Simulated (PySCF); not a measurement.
# Timings for GeSi2NH7F: BP86, PBE0 and more

GeSi2NH7F has 12 atoms, and is taken here with a charge of −1 and with spin multiplicity 1. An NMR calculation at the PBE0/pcSseg-1 level (158 basis functions) needed 17 s in PySCF, on 1 thread of an Arm Neoverse V1. Every run below took under a minute.

Neighbour distances: Ge–F 1.93 Å, Ge–N 2.04 Å, Si–N 1.70 to 1.71 Å, Si–H 1.47 to 1.49 Å. No bond of normal length joins GeSi2NH6F and H, which come within 1.94 Å. NMR calculations, run with PySCF 2.14.0 (with in-house routines). Settings: density fitting.

| Method | Basis | Mean H shielding (ppm) | HOMO–LUMO gap (eV) | Wall time | Hardware | Notes |
| --- | --- | --- | --- | --- | --- | --- |
| BP86 | 3-21G (80 functions) | 27.33 | 3.84 | 13 s | 1 thread, Arm Neoverse N1 |  |
| B97-2 | pcSseg-1 (158 functions) | 26.44 | 5.39 | 16 s | 1 thread, Arm Neoverse V1 |  |
| PBE0 | pcSseg-1 (158 functions) | 26.21 | 5.57 | 17 s | 1 thread, Arm Neoverse V1 | also field gradients |

No ratio to BP86/3-21G is drawn for B97-2/pcSseg-1 or PBE0/pcSseg-1, since the runs differ in hardware and settings.

Times are wall-clock times, each measured once on a shared host, where other jobs can slow it. Results belong to these settings; their convergence is not shown here.
